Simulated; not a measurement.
# C5H7BrSi: results and run times by method

C5H7BrSi (SMILES C=C1C=CC1[SiH2]Br) has 14 atoms, and is taken here as neutral and with spin multiplicity 1. A run at the r²SCAN-D4/def2-SVP level (155 basis functions) needed 2.8 s, on 4 threads of an Arm Neoverse V1. Every run below took under ten seconds.

Neighbour distances include: Si–Br 2.22 Å, Si–C 1.89 Å, C–C 1.32 to 1.53 Å, Si–H 1.46 Å. Single points, run with an electronic-structure code. Hardware for each run: 4 threads of an Arm Neoverse V1.

| Method | Basis | Energy (hartree) | Wall time | Notes |
| --- | --- | --- | --- | --- |
| r²SCAN-D4 | def2-SVP (155 functions) | −3057.66226 | 2.8 s | no search from other starts |
| HF | STO-3G (59 functions) | −3021.32252 | 0.28 s |  |

No ratio is drawn from the two times, since the runs differ in settings.

The r²SCAN-D4/def2-SVP run was launched with `dft run input.yaml --threads 4 --pin off --max-ram 7830MiB --events-out events.jsonl --progress --plain --runs-dir runs`.

Each time is the wall time of a single run on a shared host, where other jobs can slow it. The program was a development build of December 2026, and later builds may differ in speed. Unless noted, its times include a search for a lower state from other starts. The results hold for the settings shown, and need not be converged.
